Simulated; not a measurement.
# C2H4BNa at 2 levels of theory: results, times and hardware

C2H4BNa has 8 atoms, and is taken here as neutral and with spin multiplicity 1. A run at the r²SCAN-D4/def2-SVP level (77 basis functions) finished in 3.3 s, on 1 thread of an Arm Neoverse V1.

Neighbour distances include: Na–C 2.52 to 2.77 Å, Na–B 2.95 Å, C–C 1.21 Å, B–C 1.50 Å. Single points, computed with an electronic-structure code. Hardware for each run: 1 thread of an Arm Neoverse V1.

| Method | Basis | Energy (hartree) | Wall time | Notes |
| --- | --- | --- | --- | --- |
| r²SCAN-D4 | def2-SVP (77 functions) | −265.36633 | 3.3 s | no search from other starts |
| HF | STO-3G (28 functions) | −261.14108 | 0.14 s |  |

No cost ratio is given, since the runs differ in settings.

The r²SCAN-D4/def2-SVP run was launched with `dft run input.yaml --threads 1 --pin off --max-ram 2610MiB --events-out events.jsonl --progress --plain --runs-dir runs`.

Times are wall-clock times, each measured once on a host shared with other jobs, which makes it rough. The times of the program are those of a development build of December 2026. Unless noted, its times include a search for a lower state from other starts. The results hold for the settings shown, and need not be converged.
